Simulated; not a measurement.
# RbOs2O6 at 2 levels of theory: results, times and hardware

The system is a crystal of composition RbOs2O6. A relaxation of cell and atoms at the r²SCAN level (18 atoms, 6×6×6 k mesh) needed 91 s, on 6 threads of an Arm Neoverse N1. Every run below took under five minutes.

Starting cell: 18 atoms, space group Fd-3m, edges of 7.152 Å, angles of 60°, 14.37 Å³ per atom. Relaxations of cell and atoms, run with an electronic-structure code. Settings: a 6×6×6 k mesh; no spin polarisation.

| Method | Basis | Relaxed volume (Å³/atom) | Gap (eV) | Wall time | Hardware |
| --- | --- | --- | --- | --- | --- |
| PBE | PAW, 420 eV | 14.77 | none | 45 s | 4 threads, Arm Neoverse V2 |
| r²SCAN | PAW (an earlier set), 500 eV | 14.38 | none | 91 s | 6 threads, Arm Neoverse N1 |

No cost ratio is given, since the runs differ in hardware and settings.

The r²SCAN run was launched with `dft run input.yaml --threads 6 --pin off --max-ram 14336MiB --backend cpu --events-out ev --progress --plain --runs-dir out`.

Times are wall-clock times, each measured once on a shared host, where other jobs can slow it. The program was a development build of December 2026, and later builds may differ in speed. Results belong to these settings; their convergence is not shown here.
